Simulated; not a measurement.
What r²SCAN and CCSD(T) cost for C6H8ClF

C6H8ClF (SMILES FC1CCC=CC1Cl) has 16 atoms, and is taken here as neutral and with spin multiplicity 1. A run at the CCSD(T)/def2-SVP level (156 basis functions) took 33 s, on 4 threads of an Intel Xeon Platinum 8259CL (Cascade Lake). Every run below took under a minute.

Neighbour distances: C–Cl 1.84 Å, C–F 1.38 Å, C–C 1.34 to 1.53 Å, C–H 1.09 to 1.11 Å. Single points, computed with an electronic-structure code. Hardware for each run: 4 threads of an Intel Xeon Platinum 8259CL (Cascade Lake).

Method   Basis                       Energy (hartree)  Correlation energy (hartree)  Wall time  Notes
MP2      def2-TZVPP (371 functions)  −792.35655        −1.42588                      13 s       12 frozen orbitals
CCSD(T)  def2-SVP (156 functions)    −791.63529        −1.24027                      33 s       12 frozen orbitals

No ratio is drawn from the two times, since the runs differ in settings.

Another geometry was used too. Neighbour distances: C–Cl 1.80 Å, C–F 1.38 Å, C–C 1.32 to 1.53 Å, C–H 1.08 to 1.10 Å. Single point, computed with an electronic-structure code. Settings: def2-SVP (156 functions); no search from other starts. r²SCAN-D4 took 2.0 s on 4 threads of an Intel Xeon Platinum 8259CL (Cascade Lake). Result: energy −792.87999 hartree.

The CCSD(T)/def2-SVP run was launched with:
    dft run input.yaml --threads 4 --pin off --max-ram 7830MiB --events-out events.jsonl --progress --plain --runs-dir runs

Times are wall-clock times, each measured once on a shared host, where other jobs can slow it. The program was a development build of December 2026, and later builds may differ in speed. Unless noted, its times include a search for a lower state from other starts. The results hold for the settings shown, and need not be converged.
